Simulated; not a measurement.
# The cost of calculations on Ta3Ru9

The system is a slab of composition Ta3Ru9. A run at the r²SCAN level (12 atoms, 9×9×1 k mesh) finished in 59 s, on 4 threads of an Arm Neoverse V1.

Cell: 12 atoms, edges of 3.854, 3.854 and 24.635 Å, angles of 90°. Single points with forces and stress, computed with an electronic-structure code. Settings: a 9×9×1 k mesh; no spin polarisation. Each one ran with 4 threads of an Arm Neoverse V1.
- PBEsol (plane waves to 420 eV with PAW): 20 s; no gap, largest force 1.543 eV/Å
- r²SCAN (plane waves to 500 eV with PAW; also fields on a grid): 59 s; no gap, largest force 1.466 eV/Å

No ratio is drawn from the two times, since the runs differ in settings. The forces show that the atoms are well away from equilibrium.

The r²SCAN run was launched with `dft run input.yaml --threads 4 --pin off --max-ram 9216MiB --backend cpu --events-out ev --progress --plain --runs-dir out`.

Times are wall-clock times, each measured once on a host shared with other jobs, which makes it rough. The program was a development build of December 2026, and later builds may differ in speed. The results hold for the settings shown, and need not be converged.
